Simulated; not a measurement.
Timings for KH2Se: PBE, CCSD(T) and more

KH2Se (SMILES [K+].[SeH2]) has 4 atoms, and is taken here with a charge of +1 and with spin multiplicity 1. A run at the CCSD(T)/def2-TZVPPD level (127 basis functions) took 11 s, on 2 threads of an Arm Neoverse V1.

Neighbour distances: Se–H 1.47 Å. No bond of normal length joins K and H2Se, which come within 6.80 Å. Single points, computed with an electronic-structure code. Settings: def2-TZVPPD (127 functions). Hardware for each run: 2 threads of an Arm Neoverse V1.

Method     Energy (hartree)  Correlation energy (hartree)  HOMO–LUMO gap (eV)  Wall time  Notes
PBE-D4     −3001.91597       –                             –                   1.2 s
r²SCAN-D4  −3002.45400       –                             –                   2.7 s
B3LYP-D4   −3002.55517       –                             –                   1.9 s
PBE0-D4    −3002.04518       –                             3.88                1.7 s
ωB97M-V    −3002.33274       –                             –                   7.0 s
CCSD(T)    −3000.48955       −0.47615                      –                   11 s       14 frozen orbitals

With matching settings and hardware, r²SCAN-D4 took about 2.2 times as long as PBE-D4, ωB97M-V about 5.6 times and CCSD(T) about 8.8 times.

The CCSD(T) run was launched with:
    dft run in.yaml --threads 2 --pin off --events-out ev --progress --plain --max-ram 5222MiB

Times are wall-clock times, each measured once on a shared host, where other jobs can slow it. The program was a development build of December 2026, and later builds may differ in speed. Unless noted, its times include a search for a lower state from other starts. Results belong to these settings; their convergence is not shown here.
